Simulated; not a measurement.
The cost of calculations on CH3Cl3SeSn

CH3Cl3SeSn (SMILES C[Se][Sn]([Cl])([Cl])[Cl]) has 9 atoms, and is taken here as neutral and with spin multiplicity 1. A run at the CCSD(T)/def2-SVP level (141 basis functions) finished in 29 s, on 4 threads of an Arm Neoverse V1. Every run below took under a minute.

Neighbour distances: Sn–Se 2.48 Å, Sn–Cl 2.30 to 2.31 Å, C–Se 1.96 Å, C–H 1.09 Å. Single points, run with an electronic-structure code. Settings: core potential. Each one ran with 4 threads of an Arm Neoverse V1.

Method     Basis                       Energy (hartree)  Correlation energy (hartree)  HOMO–LUMO gap (eV)  Dipole (D)  Wall time  Notes
LDA        def2-TZVPP (297 functions)  −4028.01088       –                             2.61                –           2.7 s
revPBE-D4  def2-TZVPP (297 functions)  −4036.20719       –                             2.82                –           4.3 s
B97M-V     def2-TZVPP (297 functions)  −4035.81085       –                             3.42                –           20 s
r²SCAN-D4  def2-TZVPP (297 functions)  −4036.56252       –                             3.19                3.13        11 s       also forces
HF         def2-TZVP (258 functions)   −4031.54302       –                             –                   –           3.1 s      density fitting
HSE06-D4   def2-TZVPP (297 functions)  −4035.80961       –                             4.02                –           11 s
PBE0-D4    def2-TZVPP (297 functions)  −4035.83371       –                             4.79                –           10 s
ωB97X-V    def2-TZVPP (297 functions)  −4036.14594       –                             9.15                –           20 s
B2PLYP     def2-TZVPP (297 functions)  −4035.58573       –                             –                   –           14 s       29 frozen orbitals
MP2        def2-TZVPP (297 functions)  −4032.86696       −1.32251                      –                   –           10 s       29 frozen orbitals
RPA@PBE    def2-TZVPP (297 functions)  −4033.50586       −2.04952                      –                   –           13 s       29 frozen orbitals
CCSD(T)    def2-SVP (141 functions)    −4031.66500       −0.95034                      –                   –           29 s       29 frozen orbitals

At the same numerical settings on the same kind of machine, B2PLYP/def2-TZVPP took about 5.0 times as long as LDA/def2-TZVPP, MP2/def2-TZVPP about 3.7 times and RPA@PBE/def2-TZVPP about 4.8 times. No ratio to LDA/def2-TZVPP is drawn for r²SCAN-D4/def2-TZVPP or CCSD(T)/def2-SVP, since the runs differ in settings.

The CCSD(T)/def2-SVP run was launched with:
    dft run in.yaml --threads 4 --pin off --events-out ev --progress --plain --max-ram 11315MiB

Times are wall-clock times, each measured once on a host shared with other jobs, which makes it rough. The program was a development build of December 2026, and later builds may differ in speed. Unless noted, its times include a search for a lower state from other starts. The results hold for the settings shown, and need not be converged.
